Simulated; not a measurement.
# The cost of calculations on KSiPHS

KSiPHS has 5 atoms, and is taken here as neutral and with spin multiplicity 2. A run at the CCSD(T)/def2-SVP level (83 basis functions) finished in 35 s, on 1 thread of an Intel Xeon at 2.5 GHz (Skylake/Cascade Lake). Every run below took under a minute.

Neighbour distances include: K–S 3.05 Å, K–P 3.14 Å, K–Si 3.42 Å, Si–S 2.04 Å. Single points, computed with an electronic-structure code. Settings: unrestricted. Each run used 1 thread of an Intel Xeon at 2.5 GHz (Skylake/Cascade Lake).
- PBE0 (def2-TZVPD, 177 functions; also forces): 33 s; energy −1629.09499 hartree, dipole 8.19 D
- MP2 (def2-TZVPP, 173 functions; 20 frozen orbitals): 41 s; energy −1627.60883 hartree, correlation energy −0.58171 hartree
- CCSD(T) (def2-SVP, 83 functions; 20 frozen orbitals): 35 s; energy −1627.01443 hartree, correlation energy −0.42144 hartree

No ratio to PBE0/def2-TZVPD is drawn for MP2/def2-TZVPP or CCSD(T)/def2-SVP, since the runs differ in settings.

Another geometry was used too. Neighbour distances include: K–S 3.03 Å, K–P 3.03 Å, K–Si 3.29 Å, Si–S 2.04 Å. Single point, run with an electronic-structure code. Settings: def2-SVP (83 functions); unrestricted; no search from other starts. r²SCAN-D4 took 15 s on 1 thread of an Intel Xeon at 2.5 GHz (Skylake/Cascade Lake). Result: energy −1629.11291 hartree.

The CCSD(T)/def2-SVP run was launched with `dft run input.yaml --threads 1 --pin off --max-ram 2610MiB --events-out events.jsonl --progress --plain --runs-dir runs`.

Times are wall-clock times, each measured once on a shared host, where other jobs can slow it. The times of the program are those of a development build of December 2026. Unless noted, its times include a search for a lower state from other starts. The results hold for the settings shown, and need not be converged.
